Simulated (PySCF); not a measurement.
# How long does B3LYP take for AlAsH3?

AlAsH3 has 5 atoms, and is taken here with a charge of +1 and with spin multiplicity 1. A run at the B3LYP-D3(BJ)/cc-pVDZ level (60 basis functions) needed 0.56 s in PySCF, on 1 thread of an Arm Neoverse V1. Every run below took under ten seconds.

Neighbour distances: Al–As 2.92 Å, As–H 1.51 Å. Single points, run with PySCF 2.14.0 (with in-house routines). Settings: density fitting. Each run used 1 thread of an Arm Neoverse V1.

| Method | Basis | Energy (hartree) | HOMO–LUMO gap (eV) | Wall time |
| --- | --- | --- | --- | --- |
| B3LYP-D3(BJ) | cc-pVDZ (60 functions) | −2479.87442 | 4.80 | 0.56 s |
| ωB97X-D3(BJ) | def2-TZVP (103 functions) | −2479.79992 | 9.16 | 2.0 s |

No ratio is drawn from the two times, since the runs differ in settings.

Each time is the wall time of a single run on a shared host, where other jobs can slow it. The results hold for the settings shown, and need not be converged.
